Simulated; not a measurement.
# Timings for C2H3NSi: PBE and B3LYP

C2H3NSi has 7 atoms, and is taken here as neutral and with spin multiplicity 1. A geometry optimisation at the B3LYP-D4/def2-SVP level (75 basis functions) finished in 55 s, on 1 thread of an Intel Xeon 6975P-C (Granite Rapids).

Neighbour distances at the start include: Si–N 1.67 Å, Si–C 1.71 Å, C–N 1.27 Å, N–H 1.04 Å. Geometry optimisation, run with an electronic-structure code. Settings: def2-SVP (75 functions). B3LYP-D4 took 55 s on 1 thread of an Intel Xeon 6975P-C (Granite Rapids). Result: energy −421.87217 hartree, dipole 0.86 D.

Neighbour distances at the start include: Si–N 1.72 Å, Si–C 1.64 Å, C–N 1.26 Å, N–H 1.02 Å. Geometry optimisation, computed with an electronic-structure code. Settings: def2-SVP (75 functions). PBE-D4 took 72 s on 2 threads of an Intel Xeon Platinum 8175M (Skylake). Result: energy −421.59447 hartree, dipole 1.83 D.

The B3LYP-D4 run was launched with `dft run input.yaml --threads 1 --pin off --max-ram 2048MiB --backend cpu --events-out ev --progress --plain --runs-dir out`.

Each time is the wall time of a single run on a host shared with other jobs, which makes it rough. The program was a development build of December 2026, and later builds may differ in speed. Unless noted, its times include a search for a lower state from other starts. Results belong to these settings; their convergence is not shown here.
